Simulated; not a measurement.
# CH5ClFNSi: results and run times by method

CH5ClFNSi (SMILES N[SiH](F)CCl) has 10 atoms, and is taken here as neutral and with spin multiplicity 1. A run at the CCSD(T)/def2-TZVPP level (247 basis functions) took 2.6 min, on 4 threads of an Arm Neoverse V1.

Neighbour distances include: Si–F 1.61 Å, C–Cl 1.78 Å, Si–N 1.69 Å, Si–C 1.87 Å. Single points, run with an electronic-structure code. Each one ran with 4 threads of an Arm Neoverse V1.

| Method | Basis | Energy (hartree) | Correlation energy (hartree) | HOMO–LUMO gap (eV) | Dipole (D) | Wall time | Notes |
| --- | --- | --- | --- | --- | --- | --- | --- |
| PBE-D4 | def2-TZVPP (247 functions) | −945.07118 | – | 5.97 | 1.62 | 2.5 s | also forces |
| r²SCAN-D4 | def2-TZVPP (247 functions) | −945.47239 | – | 6.62 | 1.64 | 5.5 s | also forces |
| B3LYP-D4 | def2-TZVPP (247 functions) | −945.67507 | – | 7.93 | 1.59 | 4.7 s | also forces |
| PBE0-D4 | def2-TZVPP (247 functions) | −945.14737 | – | 8.47 | – | 3.0 s |  |
| ωB97X-V | def2-TZVPP (247 functions) | −945.44741 | – | 13.01 | – | 7.5 s |  |
| B2PLYP | def2-TZVPP (247 functions) | −945.24134 | – | – | – | 5.5 s | 13 frozen orbitals |
| MP2 | def2-QZVPP (461 functions) | −944.38156 | −1.02564 | – | – | 20 s | 13 frozen orbitals |
| CCSD(T) | def2-TZVPP (247 functions) | −944.34830 | −1.02416 | – | – | 2.6 min | 13 frozen orbitals |

On like hardware and at like settings, r²SCAN-D4/def2-TZVPP took about 2.2 times as long as PBE-D4/def2-TZVPP, and B3LYP-D4/def2-TZVPP about 1.9 times. No ratio to PBE-D4/def2-TZVPP is drawn for the other higher levels, since the runs differ in settings.

The CCSD(T)/def2-TZVPP run was launched with `dft run in.yaml --threads 4 --pin off --events-out ev --progress --plain --max-ram 10444MiB`.

Times are wall-clock times, each measured once on a shared host, where other jobs can slow it. The times of the program are those of a development build of December 2026. Unless noted, its times include a search for a lower state from other starts. Results belong to these settings; their convergence is not shown here.
